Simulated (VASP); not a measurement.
# RaRe at 3 levels of theory: results, times and hardware

The system is a crystal of composition RaRe. A run at the r²SCAN level (2 atoms, 10×10×6 k mesh) finished in 5.5 min in VASP, with 1 MPI rank on an Intel Xeon. Every run below took under ten minutes.

Cell: 2 atoms, space group P4/mmm, edges of 3.583, 3.583 and 5.246 Å, angles of 90°, 33.67 Å³ per atom. Single points with forces and stress, computed with VASP 6.6.1. Settings: plane waves to 600 eV with PAW (Ra_sv, Re); a 6×6×4 k mesh; no spin polarisation. Hardware for each run: 1 MPI rank on an Intel Xeon.
- PBE (also fields on a grid): 35 s; no gap, pressure −7.3 GPa
- PBEsol: 37 s; no gap, pressure −10.0 GPa

No ratio is drawn from the two times, since the runs differ in settings.

Another cell: 2 atoms, space group P4/mmm, edges of 3.542, 3.542 and 5.477 Å, angles of 90°, 34.35 Å³ per atom. Single point with forces, stress and fields on a grid, computed with VASP 6.6.1. Settings: plane waves to 660 eV with PAW (Ra_sv, Re); a 10×10×6 k mesh; no spin polarisation. r²SCAN took 5.5 min with 1 MPI rank on an Intel Xeon. Result: no gap, pressure −9.2 GPa.

The time of r²SCAN includes a first step with PBE, which took 65 s.

Each step of the r²SCAN run was launched with `mpirun -np 1 vasp_std > vasp.out`.

Each time is the wall time of a single run on a host shared with other jobs, which makes it rough. The results hold for the settings shown, and need not be converged.
